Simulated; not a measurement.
# Timings for C2O2: r²SCAN, CCSD(T) and more

C2O2 (SMILES O=C=[C][O-]) has 4 atoms, and is taken here with a charge of −1 and with spin multiplicity 2. A run at the CCSD(T)/def2-SVPD level (86 basis functions) finished in 31 s, on 1 thread of an Intel Xeon at 2.5 GHz (Skylake/Cascade Lake). Every run below took under a minute.

Neighbour distances: C–O 1.24 Å, C–C 1.28 Å. Single points, computed with an electronic-structure code. Settings: unrestricted. Hardware for each run: 1 thread of an Intel Xeon at 2.5 GHz (Skylake/Cascade Lake).
- PBE0 (def2-TZVPD, 154 functions; also forces): 24 s; energy −226.46367 hartree
- MP2 (def2-TZVPPD, 154 functions; 4 frozen orbitals): 50 s; energy −226.24734 hartree, correlation energy −0.76241 hartree
- CCSD(T) (def2-SVPD, 86 functions; 4 frozen orbitals): 31 s; energy −225.89650 hartree, correlation energy −0.66981 hartree

No ratio to PBE0/def2-TZVPD is drawn for MP2/def2-TZVPPD or CCSD(T)/def2-SVPD, since the runs differ in settings. The highest filled level lies above zero in at least one run, where the extra charge is then held only by the finite basis.

Another geometry was used too. Neighbour distances: C–O 1.25 Å, C–C 1.24 Å. Single point, computed with an electronic-structure code. Settings: def2-SVPD (86 functions); unrestricted; no search from other starts. r²SCAN-D4 took 14 s on 1 thread of an Intel Xeon at 2.5 GHz (Skylake/Cascade Lake). Result: energy −226.34591 hartree.

The CCSD(T)/def2-SVPD run was launched with `dft run input.yaml --threads 1 --pin off --max-ram 2610MiB --events-out events.jsonl --progress --plain --runs-dir runs`.

Times are wall-clock times, each measured once on a shared host, where other jobs can slow it. The times of the program are those of a development build of December 2026. Unless noted, its times include a search for a lower state from other starts. Results belong to these settings; their convergence is not shown here.
